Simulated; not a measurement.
# How long does PBE0 take for Ga7As7H20?

Ga7As7H20 has 34 atoms, and is taken here as neutral and with spin multiplicity 1. A run at the PBE0-D4/def2-TZVP level (792 basis functions) finished in 11 s, on one NVIDIA H100 GPU and 4 threads of an AMD EPYC 7R13 (Zen 3), building on an earlier run. Every run below took under a minute.

Neighbour distances: Ga–As 2.45 to 2.56 Å, As–H 1.53 Å, Ga–H 1.57 to 1.58 Å. Single points, computed with an electronic-structure code. Settings: def2-TZVP (792 functions); no search from other starts; density fitting; started from an earlier run. Each run used one NVIDIA H100 GPU and 4 threads of an AMD EPYC 7R13 (Zen 3).
- PBE-D4 (also forces): 8.5 s; energy −29133.10162 hartree, HOMO–LUMO gap 3.62 eV, dipole 10.43 D
- r²SCAN-D4: 9.5 s; energy −29137.36136 hartree, HOMO–LUMO gap 4.00 eV
- PBE0-D4: 11 s; energy −29133.86103 hartree, HOMO–LUMO gap 5.32 eV

No ratio to PBE-D4 is drawn for r²SCAN-D4 or PBE0-D4, since the runs differ in settings.

The PBE0-D4 run was launched with `dft run in.yaml --threads 4 --pin off --events-out ev --progress --plain --max-ram 63488MiB --backend cuda --devices 0, --max-vram 37GiB`.

Each time is the wall time of a single run on a host shared with other jobs, which makes it rough. Other jobs may have used the GPU too. The program was a development build of December 2026, and later builds may differ in speed. Results belong to these settings; their convergence is not shown here.
